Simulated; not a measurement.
# NH3SO2: results and run times by method

NH3SO2 (SMILES ONSO) has 7 atoms, and is taken here as neutral and with spin multiplicity 1. A run at the r²SCAN-D4/def2-SVP level (75 basis functions) took 1.1 s, on 2 threads of an Arm Neoverse V2. Every run below took under ten seconds.

Neighbour distances include: S–O 1.65 Å, N–S 1.68 Å, N–O 1.42 Å, O–H 0.96 to 0.97 Å. Single points, run with an electronic-structure code. Each run used 2 threads of an Arm Neoverse V2.

| Method | Basis | Energy (hartree) | Wall time | Notes |
| --- | --- | --- | --- | --- |
| r²SCAN-D4 | def2-SVP (75 functions) | −604.67561 | 1.1 s | no search from other starts |
| HF | STO-3G (27 functions) | −596.24538 | 0.08 s |  |

No ratio is drawn from the two times, since the runs differ in settings.

The r²SCAN-D4/def2-SVP run was launched with `dft run input.yaml --threads 2 --pin off --max-ram 4350MiB --events-out events.jsonl --progress --plain --runs-dir runs`.

Each time is the wall time of a single run on a host shared with other jobs, which makes it rough. The program was a development build of December 2026, and later builds may differ in speed. Unless noted, its times include a search for a lower state from other starts. Results belong to these settings; their convergence is not shown here.
